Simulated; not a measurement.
# How long does B3LYP take for C2H8BNO2?

C2H8BNO2 (SMILES CC(O)B(N)O) has 14 atoms, and is taken here as neutral and with spin multiplicity 1. A geometry optimisation at the B3LYP-D4/def2-SVP level (124 basis functions) finished in 95 s, on 2 threads of an Arm Neoverse N1.

Neighbour distances at the start include: C–O 1.41 Å, B–O 1.50 Å, C–C 1.52 Å, B–N 1.48 Å. Geometry optimisations, run with an electronic-structure code.

| Method | Basis | Energy (hartree) | Dipole (D) | Wall time | Hardware | Notes |
| --- | --- | --- | --- | --- | --- | --- |
| PBE | STO-3G (38 functions) | −306.71821 | 2.11 | 37 s | 1 thread, AMD EPYC 9R45 (Zen 5) | no search from other starts |
| B3LYP-D4 | def2-SVP (124 functions) | −310.96855 | 2.44 | 95 s | 2 threads, Arm Neoverse N1 |  |

No cost ratio is given, since the runs differ in hardware and settings.

The B3LYP-D4/def2-SVP run was launched with `dft run input.yaml --threads 2 --pin off --max-ram 3072MiB --backend cpu --events-out ev --progress --plain --runs-dir out`.

Each time is the wall time of a single run on a shared host, where other jobs can slow it. The times of the program are those of a development build of December 2026. Unless noted, its times include a search for a lower state from other starts. The results hold for the settings shown, and need not be converged.
